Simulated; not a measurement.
# What r²SCAN and CCSD(T) cost for CH2MgTe

CH2MgTe (SMILES [CH]1=[Te+][MgH-]1) has 5 atoms, and is taken here as neutral and with spin multiplicity 1. A run at the CCSD(T)/def2-TZVPP level (141 basis functions) took 34 s, on 2 threads of an Intel Xeon at 2.7 GHz. Every run below took under a minute.

Neighbour distances include: Mg–Te 2.73 Å, C–Te 2.03 Å, Mg–C 2.09 Å, Mg–H 1.57 Å. Single points, run with an electronic-structure code. Each run used 2 threads of an Intel Xeon at 2.7 GHz.

| Method | Basis | Energy (hartree) | Wall time | Notes |
| --- | --- | --- | --- | --- |
| r²SCAN-D4 | def2-SVP (68 functions) | −507.28372 | 1.0 s | no search from other starts; core potential |
| HF | STO-3G (43 functions) | −6782.73704 | 0.40 s |  |

No ratio is drawn from the two times, since the runs differ in settings.

Another geometry was used too. Neighbour distances include: Mg–Te 2.89 Å, C–Te 2.01 Å, Mg–C 2.07 Å, Mg–H 1.69 Å. Single point, run with an electronic-structure code. Settings: def2-TZVPP (141 functions); core potential. CCSD(T) (6 frozen orbitals) took 34 s on 2 threads of an Intel Xeon at 2.7 GHz. Result: energy −506.44182 hartree, correlation energy −0.84827 hartree.

The CCSD(T)/def2-TZVPP run was launched with `dft run input.yaml --threads 2 --pin off --max-ram 4350MiB --events-out events.jsonl --progress --plain --runs-dir runs`.

Each time is the wall time of a single run on a host shared with other jobs, which makes it rough. The program was a development build of December 2026, and later builds may differ in speed. Unless noted, its times include a search for a lower state from other starts. The results hold for the settings shown, and need not be converged.
